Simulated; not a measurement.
# What PBE and r²SCAN cost for Mn2IrRh

The system is a crystal of composition Mn2IrRh. A relaxation of cell and atoms at the r²SCAN level (4 atoms, 14×14×14 k mesh) took 6.2 min, on 1 thread of an Arm Neoverse V1. Every run below took under ten minutes.

Starting cell: 4 atoms, space group Fm-3m, edges of 4.283 Å, angles of 60°, 13.89 Å³ per atom. Relaxations of cell and atoms, run with an electronic-structure code. Further output: populations. Settings: a 14×14×14 k mesh; spin-polarised.

| Method | Basis | Relaxed volume (Å³/atom) | Gap (eV) | Net moment (μB) | Wall time | Hardware |
| --- | --- | --- | --- | --- | --- | --- |
| PBE | PAW, 420 eV | 13.97 | none | 8.04 | 1.9 min | 1 thread, Arm Neoverse V2 |
| r²SCAN | PAW, 500 eV | 13.83 | none | 8.12 | 6.2 min | 1 thread, Arm Neoverse V1 |

No ratio is drawn from the two times, since the runs differ in hardware and settings.

The r²SCAN run was launched with `dft run input.yaml --threads 1 --pin off --max-ram 2560MiB --backend cpu --events-out ev --progress --plain --runs-dir out`.

Each time is the wall time of a single run on a host shared with other jobs, which makes it rough. The program was a development build of December 2026, and later builds may differ in speed. With spin, its times can include a search for a lower state. Some runs may not have reached the lowest state. Results belong to these settings; their convergence is not shown here.
